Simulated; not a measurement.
# What PBE and CCSD(T) cost for C2H3AlN

C2H3AlN has 7 atoms, and is taken here with a charge of +1 and with spin multiplicity 1. A run at the CCSD(T)/def2-TZVPP level (177 basis functions) took 26 s, on 2 threads of an Arm Neoverse V2.

Neighbour distances include: Al–N 1.91 Å, Al–C 1.91 to 2.45 Å, C–N 1.28 Å, C–C 1.43 Å. Single points, run with an electronic-structure code. Settings: def2-TZVPP (177 functions). Each one ran with 2 threads of an Arm Neoverse V2.

| Method | Energy (hartree) | Correlation energy (hartree) | HOMO–LUMO gap (eV) | Wall time | Notes |
| --- | --- | --- | --- | --- | --- |
| PBE-D4 | −374.59026 | – | – | 1.6 s |  |
| r²SCAN-D4 | −374.78272 | – | – | 3.2 s |  |
| B3LYP-D4 | −374.91360 | – | – | 2.6 s |  |
| PBE0-D4 | −374.61314 | – | 6.25 | 2.2 s |  |
| ωB97M-V | −374.82066 | – | – | 8.0 s |  |
| CCSD(T) | −374.17321 | −0.61281 | – | 26 s | 8 frozen orbitals |

At the same numerical settings on the same kind of machine, r²SCAN-D4 took about 1.9 times as long as PBE-D4, ωB97M-V about 4.9 times and CCSD(T) about 15 times.

The CCSD(T) run was launched with `dft run in.yaml --threads 2 --pin off --events-out ev --progress --plain --max-ram 4352MiB`.

Times are wall-clock times, each measured once on a host shared with other jobs, which makes it rough. The program was a development build of December 2026, and later builds may differ in speed. Unless noted, its times include a search for a lower state from other starts. Results belong to these settings; their convergence is not shown here.
